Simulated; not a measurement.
How long does r²SCAN take for MgAlNO2?

MgAlNO2 has 5 atoms, and is taken here as neutral and with spin multiplicity 1. A run at the r²SCAN-D4/def2-SVP level (78 basis functions) needed 2.1 s, on 1 thread of an Arm Neoverse V2.

Neighbour distances include: Mg–Al 2.61 Å, Al–O 1.79 Å, Al–N 2.13 Å, Mg–N 2.03 Å. Single points, run with an electronic-structure code. Each run used 1 thread of an Arm Neoverse V2.

Method     Basis                    Energy (hartree)  Wall time  Notes
r²SCAN-D4  def2-SVP (78 functions)  −647.15226        2.1 s      no search from other starts
HF         STO-3G (33 functions)    −637.41486        0.18 s

No ratio is drawn from the two times, since the runs differ in settings.

The r²SCAN-D4/def2-SVP run was launched with:
    dft run input.yaml --threads 1 --pin off --max-ram 2610MiB --events-out events.jsonl --progress --plain --runs-dir runs

Each time is the wall time of a single run on a host shared with other jobs, which makes it rough. The times of the program are those of a development build of December 2026. Unless noted, its times include a search for a lower state from other starts. Results belong to these settings; their convergence is not shown here.
